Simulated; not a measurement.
# The cost of calculations on BSi2H2Cl

BSi2H2Cl has 6 atoms, and is taken here as neutral and with spin multiplicity 1. A run at the CCSD(T)/def2-TZVPP level (185 basis functions) finished in 36 s, on 2 threads of an Arm Neoverse V1. Every run below took under a minute.

Neighbour distances: Si–Si 2.10 Å, B–Cl 1.71 Å, Si–H 1.49 to 1.72 Å. No bond of normal length joins Si2H2 and BCl, which come within 4.10 Å. Single points, computed with an electronic-structure code. Settings: def2-TZVPP (185 functions). Each run used 2 threads of an Arm Neoverse V1.
- PBE-D4: 2.0 s; energy −1064.58097 hartree
- r²SCAN-D4: 4.3 s; energy −1064.99181 hartree
- B3LYP-D4: 2.5 s; energy −1065.16571 hartree
- PBE0-D4: 3.3 s; energy −1064.66618 hartree, HOMO–LUMO gap 4.01 eV
- ωB97M-V: 9.0 s; energy −1065.02510 hartree
- CCSD(T) (16 frozen orbitals): 36 s; energy −1063.65178 hartree, correlation energy −0.58405 hartree

At the same numerical settings on the same kind of machine, r²SCAN-D4 took about 2.2 times as long as PBE-D4, ωB97M-V about 4.6 times and CCSD(T) about 18 times.

The CCSD(T) run was launched with `dft run in.yaml --threads 2 --pin off --events-out ev --progress --plain --max-ram 4352MiB`.

Each time is the wall time of a single run on a host shared with other jobs, which makes it rough. The program was a development build of December 2026, and later builds may differ in speed. Unless noted, its times include a search for a lower state from other starts. The results hold for the settings shown, and need not be converged.
